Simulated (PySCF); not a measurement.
# What TPSS and PBE0 cost for CF3ILi

CF3ILi has 6 atoms, and is taken here with a charge of +1 and with spin multiplicity 1. A run at the PBE0-D3(BJ)/def2-TZVP level (188 basis functions) took 7.2 s in PySCF, on 1 thread of an Arm Neoverse V1. Every run below took under a minute.

Neighbour distances: C–I 2.17 Å, Li–I 2.89 Å, C–F 1.29 to 1.39 Å, Li–F 1.90 Å. Single points, computed with PySCF 2.14.0 (with in-house routines). Settings: def2-TZVP (188 functions); density fitting; core potential. Each run used 1 thread of an Arm Neoverse V1.

| Method | Energy (hartree) | HOMO–LUMO gap (eV) | Wall time |
| --- | --- | --- | --- |
| TPSS-D3(BJ) | −642.72628 | 4.34 | 21 s |
| LC-ωPBE | −642.63291 | 11.29 | 16 s |
| PBE0-D3(BJ) | −642.47463 | 6.31 | 7.2 s |
| ωB97X-D3(BJ) | −642.92835 | 10.84 | 8.4 s |

No ratio to TPSS-D3(BJ) is drawn for LC-ωPBE, PBE0-D3(BJ) or ωB97X-D3(BJ), since the runs differ in settings.

Each time is the wall time of a single run on a host shared with other jobs, which makes it rough. Results belong to these settings; their convergence is not shown here.
